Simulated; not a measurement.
# Timings for C2H6BFS: PBE, CCSD(T) and more

C2H6BFS (SMILES CBSCF) has 11 atoms, and is taken here as neutral and with spin multiplicity 1. A run at the CCSD(T)/def2-TZVPP level (250 basis functions) took 2.6 min, on 4 threads of an Arm Neoverse V1.

Neighbour distances include: C–S 1.80 Å, B–S 1.78 Å, C–F 1.37 Å, B–C 1.56 Å. Single points, computed with an electronic-structure code. Each run used 4 threads of an Arm Neoverse V1.

| Method | Basis | Energy (hartree) | Correlation energy (hartree) | HOMO–LUMO gap (eV) | Dipole (D) | Wall time | Notes |
| --- | --- | --- | --- | --- | --- | --- | --- |
| PBE-D4 | def2-TZVPP (250 functions) | −602.40983 | – | 5.09 | 1.40 | 2.4 s | also forces |
| r²SCAN-D4 | def2-TZVPP (250 functions) | −602.68960 | – | 5.66 | 1.49 | 4.6 s | also forces |
| B3LYP-D4 | def2-TZVPP (250 functions) | −602.86422 | – | 6.76 | 1.54 | 4.3 s | also forces |
| PBE0-D4 | def2-TZVPP (250 functions) | −602.46122 | – | 7.20 | – | 2.8 s |  |
| ωB97X-V | def2-TZVPP (250 functions) | −602.70175 | – | 11.70 | – | 7.5 s |  |
| B2PLYP | def2-TZVPP (250 functions) | −602.53966 | – | – | – | 5.5 s | 9 frozen orbitals |
| MP2 | def2-QZVPP (478 functions) | −601.95898 | −0.94118 | – | – | 20 s | 9 frozen orbitals |
| CCSD(T) | def2-TZVPP (250 functions) | −601.95394 | −0.95652 | – | – | 2.6 min | 9 frozen orbitals |

With matching settings and hardware, r²SCAN-D4/def2-TZVPP took about 1.9 times as long as PBE-D4/def2-TZVPP, and B3LYP-D4/def2-TZVPP about 1.8 times. No ratio to PBE-D4/def2-TZVPP is drawn for the other higher levels, since the runs differ in settings.

The CCSD(T)/def2-TZVPP run was launched with `dft run in.yaml --threads 4 --pin off --events-out ev --progress --plain --max-ram 10444MiB`.

Times are wall-clock times, each measured once on a host shared with other jobs, which makes it rough. The program was a development build of December 2026, and later builds may differ in speed. Unless noted, its times include a search for a lower state from other starts. The results hold for the settings shown, and need not be converged.
